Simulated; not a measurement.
# C4H3F2NO at 3 levels of theory: results, times and hardware

C4H3F2NO (SMILES O=C1NC=CC1(F)F) has 11 atoms, and is taken here as neutral and with spin multiplicity 1. A run at the CCSD(T)/def2-SVP level (127 basis functions) took 29 s, on 2 threads of an Intel Xeon.

Neighbour distances include: C–F 1.36 Å, C–O 1.20 Å, C–N 1.38 to 1.40 Å, C–C 1.34 to 1.57 Å. Single points, computed with an electronic-structure code. Each run used 2 threads of an Intel Xeon.

| Method | Basis | Energy (hartree) | Correlation energy (hartree) | Wall time | Notes |
| --- | --- | --- | --- | --- | --- |
| MP2 | def2-TZVPP (290 functions) | −483.12827 | −1.53875 | 20 s | 8 frozen orbitals |
| CCSD(T) | def2-SVP (127 functions) | −482.30003 | −1.28722 | 29 s | 8 frozen orbitals |

No cost ratio is given, since the runs differ in settings.

Another geometry was used too. Neighbour distances include: C–F 1.36 Å, C–O 1.20 Å, C–N 1.36 to 1.39 Å, C–C 1.33 to 1.57 Å. Single point, computed with an electronic-structure code. Settings: def2-SVP (127 functions); no search from other starts. r²SCAN-D4 took 4.5 s on 2 threads of an Intel Xeon. Result: energy −483.27532 hartree.

The CCSD(T)/def2-SVP run was launched with `dft run input.yaml --threads 2 --pin off --max-ram 4350MiB --events-out events.jsonl --progress --plain --runs-dir runs`.

Each time is the wall time of a single run on a host shared with other jobs, which makes it rough. The program was a development build of December 2026, and later builds may differ in speed. Unless noted, its times include a search for a lower state from other starts. Results belong to these settings; their convergence is not shown here.
